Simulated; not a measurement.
# C6H4OTi at 2 levels of theory: results, times and hardware

C6H4OTi has 12 atoms, and is taken here as neutral and with spin multiplicity 1. A run at the r²SCAN-D4/def2-SVP level (149 basis functions) took 6.0 s, on 2 threads of an Intel Xeon Platinum 8259CL (Cascade Lake). Every run below took under ten seconds.

Neighbour distances include: Ti–C 1.98 to 2.03 Å, C–O 1.36 Å, C–C 1.21 to 1.35 Å, O–H 0.97 Å. Single points, computed with an electronic-structure code. Each one ran with 2 threads of an Intel Xeon Platinum 8259CL (Cascade Lake).
- r²SCAN-D4 (def2-SVP, 149 functions; no search from other starts): 6.0 s; energy −1154.99750 hartree, HOMO–LUMO gap 2.65 eV
- HF (STO-3G, 57 functions): 0.91 s; energy −1140.21847 hartree

No cost ratio is given, since the runs differ in settings.

The r²SCAN-D4/def2-SVP run was launched with `dft run input.yaml --threads 2 --pin off --max-ram 6090MiB --events-out events.jsonl --progress --plain --runs-dir runs`.

Each time is the wall time of a single run on a host shared with other jobs, which makes it rough. The program was a development build of December 2026, and later builds may differ in speed. Unless noted, its times include a search for a lower state from other starts. Results belong to these settings; their convergence is not shown here.
